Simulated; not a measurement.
# How long does PBE0 take for CH5F3GeSSi?

CH5F3GeSSi (SMILES FC(F)(F)[SiH](S)[GeH3]) has 12 atoms, and is taken here as neutral and with spin multiplicity 3, which need not be its ground state. A run at the PBE0/def2-SVPD level (218 basis functions) took 2.6 min, on 2 threads of an Intel Xeon at 2.5 GHz (Skylake/Cascade Lake). Every run below took under five minutes.

Neighbour distances include: Ge–Si 2.39 Å, Si–S 2.16 Å, Si–C 1.95 Å, C–F 1.36 Å. Single point, run with an electronic-structure code. Settings: def2-SVPD (218 functions); unrestricted. PBE0 took 2.6 min on 2 threads of an Intel Xeon at 2.5 GHz (Skylake/Cascade Lake). Result: energy −3103.61316 hartree.

Another geometry was used too. Neighbour distances include: Ge–Si 2.34 Å, Si–S 2.14 Å, Si–C 1.93 Å, C–F 1.34 to 1.36 Å. Single point, run with an electronic-structure code. Settings: def2-SVP (149 functions); unrestricted; no search from other starts. r²SCAN-D4 took 21 s on 2 threads of an Intel Xeon at 2.5 GHz (Skylake/Cascade Lake). Result: energy −3104.22228 hartree.

The PBE0/def2-SVPD run was launched with `dft run input.yaml --threads 2 --pin off --max-ram 5220MiB --events-out events.jsonl --progress --plain --runs-dir runs`.

Times are wall-clock times, each measured once on a host shared with other jobs, which makes it rough. The times of the program are those of a development build of December 2026. Unless noted, its times include a search for a lower state from other starts. Results belong to these settings; their convergence is not shown here.
